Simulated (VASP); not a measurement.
# The cost of calculations on MoCd

The system is a crystal of composition MoCd. A run at the HSE06 level (4 atoms, 4×4×1 k mesh) took 23 min in VASP, with 1 MPI rank on an AMD EPYC 7R43 (Zen 3).

Cell: 4 atoms, space group P4/nmm, edges of 2.920, 2.920 and 9.002 Å, angles of 90°, 19.19 Å³ per atom. Single points with forces and stress, run with VASP 6.6.1. Settings: no spin polarisation.
- PBE (plane waves to 500 eV with PAW (Cd, Mo_sv); 11×11×4 mesh): 2.6 min with 1 MPI rank on an Intel Xeon (Emerald Rapids); no gap, pressure −5.9 GPa, largest force 0.618 eV/Å
- HSE06 (plane waves to 520 eV with PAW (Cd, Mo_sv); 4×4×1 mesh): 23 min with 1 MPI rank on an AMD EPYC 7R43 (Zen 3); no gap, pressure −8.5 GPa, largest force 0.717 eV/Å

No cost ratio is given, since the runs differ in hardware and settings. The forces show that the atoms are well away from equilibrium. The time of HSE06 includes a first step with PBE, which took 20 s.

Each step of the HSE06 run was launched with `mpirun -np 1 vasp_std > vasp.out`.

Times are wall-clock times, each measured once on a shared host, where other jobs can slow it. The 4×4×1 mesh is coarse, and a denser one would cost more. The results hold for the settings shown, and need not be converged.
